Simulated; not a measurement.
# How long does r²SCAN take for Si2OBrF?

Si2OBrF (SMILES O=[Si](F)[Si]Br) has 5 atoms, and is taken here as neutral and with spin multiplicity 3, which need not be its ground state. A run at the r²SCAN-D4/def2-SVP level (96 basis functions) needed 11 s, on 1 thread of an AMD EPYC (Zen 3). Every run below took under a minute.

Neighbour distances: Si–Br 2.30 Å, Si–Si 2.24 Å, Si–F 1.61 Å, Si–O 1.51 Å. Single points, run with an electronic-structure code. Settings: unrestricted. Hardware for each run: 1 thread of an AMD EPYC (Zen 3).

| Method | Basis | Energy (hartree) | Wall time | Notes |
| --- | --- | --- | --- | --- |
| r²SCAN-D4 | def2-SVP (96 functions) | −3327.47118 | 11 s | no search from other starts |
| HF | STO-3G (46 functions) | −3287.68832 | 8.1 s |  |

No ratio is drawn from the two times, since the runs differ in settings. ⟨S²⟩ of the unrestricted determinant reaches 2.40, against 2.00 for a pure spin state.

The r²SCAN-D4/def2-SVP run was launched with `dft run input.yaml --threads 1 --pin off --max-ram 2610MiB --events-out events.jsonl --progress --plain --runs-dir runs`.

Times are wall-clock times, each measured once on a shared host, where other jobs can slow it. The program was a development build of December 2026, and later builds may differ in speed. Unless noted, its times include a search for a lower state from other starts. The results hold for the settings shown, and need not be converged.
